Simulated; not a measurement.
How long does CCSD(T) take for AlSiNH5?

AlSiNH5 has 8 atoms, and is taken here with a charge of +1 and with spin multiplicity 1. A run at the CCSD(T)/def2-TZVPP level (185 basis functions) needed 20 s, on 2 threads of an Intel Xeon Platinum 8488C (Sapphire Rapids). Every run below took under a minute.

Neighbour distances include: Al–Si 2.60 Å, Si–N 1.71 Å, Al–N 1.77 Å, Al–H 1.55 to 1.70 Å. No bond of normal length joins AlSiNH3 and H2, which come within 2.79 Å. Single points, run with an electronic-structure code. Settings: def2-TZVPP (185 functions). Each one ran with 2 threads of an Intel Xeon Platinum 8488C (Sapphire Rapids).

Method     Energy (hartree)  Correlation energy (hartree)  HOMO–LUMO gap (eV)  Wall time  Notes
PBE-D4     −589.08636        –                             –                   1.7 s
r²SCAN-D4  −589.35191        –                             –                   3.1 s
B3LYP-D4   −589.50082        –                             –                   2.7 s
PBE0-D4    −589.13739        –                             5.90                2.6 s
ωB97M-V    −589.37896        –                             –                   5.5 s
CCSD(T)    −588.45099        −0.45586                      –                   20 s       11 frozen orbitals

At the same numerical settings on the same kind of machine, r²SCAN-D4 took about 1.8 times as long as PBE-D4, ωB97M-V about 3.2 times and CCSD(T) about 12 times.

The CCSD(T) run was launched with:
    dft run in.yaml --threads 2 --pin off --events-out ev --progress --plain --max-ram 4352MiB

Each time is the wall time of a single run on a host shared with other jobs, which makes it rough. The program was a development build of December 2026, and later builds may differ in speed. Unless noted, its times include a search for a lower state from other starts. Results belong to these settings; their convergence is not shown here.
